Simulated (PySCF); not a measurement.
# C7H10: results and run times by method

C7H10 (SMILES C#CC=C(C)CC) has 17 atoms, and is taken here as neutral and with spin multiplicity 1. An NMR calculation at the PBE0/pcSseg-1 level (169 basis functions) needed 25 s in PySCF, on 1 thread of an Arm Neoverse V1.

Neighbour distances: C–C 1.20 to 1.53 Å, C–H 1.05 to 1.09 Å. NMR calculations with field gradients, run with PySCF 2.14.0 (with in-house routines). Settings: pcSseg-1 (169 functions); density fitting. Each one ran with 1 thread of an Arm Neoverse V1.
- PBE (also a triplet excitation): 35 s; mean C shielding 107.5 ppm, mean H shielding 29.38 ppm, HOMO–LUMO gap 4.13 eV
- PBE0: 25 s; mean C shielding 111.6 ppm, mean H shielding 29.48 ppm, HOMO–LUMO gap 6.08 eV

No cost ratio is given, since the runs differ in settings.

Each time is the wall time of a single run on a shared host, where other jobs can slow it. The results hold for the settings shown, and need not be converged.
